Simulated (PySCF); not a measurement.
# How long does CAM-B3LYP take for C7H12Se?

C7H12Se (SMILES [SeH]C1CCC2CC2C1) has 20 atoms, and is taken here as neutral and with spin multiplicity 1. An NMR calculation at the CAM-B3LYP/pcSseg-1 level (220 basis functions) finished in 65 s in PySCF, on 1 thread of an Arm Neoverse V1. Every run below took under five minutes.

Neighbour distances: C–Se 2.01 Å, C–C 1.50 to 1.56 Å, Se–H 1.45 Å, C–H 1.08 to 1.09 Å. NMR calculations, run with PySCF 2.14.0 (with in-house routines). Settings: density fitting. Hardware for each run: 1 thread of an Arm Neoverse V1.
- OLYP (def2-SVP, 190 functions): 46 s; mean C shielding 163.6 ppm, mean H shielding 30.14 ppm, HOMO–LUMO gap 4.42 eV
- CAM-B3LYP (pcSseg-1, 220 functions; continuum solvent, benzene; also field gradients): 65 s; mean C shielding 156.4 ppm, mean H shielding 30.01 ppm, HOMO–LUMO gap 8.89 eV

No cost ratio is given, since the runs differ in settings.

Each time is the wall time of a single run on a shared host, where other jobs can slow it. The results hold for the settings shown, and need not be converged.
